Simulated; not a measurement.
# The cost of calculations on Cs2

Cs2 has 2 atoms, and is taken here as neutral and with spin multiplicity 3, which need not be its ground state. A geometry optimisation at the B2PLYP/def2-TZVPP level (72 basis functions) finished in 1.9 min, on 2 threads of an AMD EPYC 7R43 (Zen 3). Every run below took under five minutes.

No bond of normal length joins Cs and Cs, which come within 6.10 Å. Geometry optimisations, run with an electronic-structure code. Settings: def2-TZVPP (72 functions); unrestricted; core potential. Hardware for each run: 2 threads of an AMD EPYC 7R43 (Zen 3).
- PBE-D4: 42 s; energy −40.30172 hartree
- r²SCAN-D4: 76 s; energy −40.30011 hartree
- B3LYP-D4: 40 s; energy −40.30932 hartree
- B2PLYP (no frozen orbitals): 1.9 min; energy −40.14330 hartree

No ratio to PBE-D4 is drawn for r²SCAN-D4, B3LYP-D4 or B2PLYP, because of possibly different numbers of steps.

The B2PLYP run was launched with `dft run input.yaml --threads 2 --pin off --max-ram 5120MiB --backend cpu --events-out ev --progress --plain --runs-dir out`.

Times are wall-clock times, each measured once on a host shared with other jobs, which makes it rough. The times of the program are those of a development build of December 2026. Unless noted, its times include a search for a lower state from other starts. The results hold for the settings shown, and need not be converged.
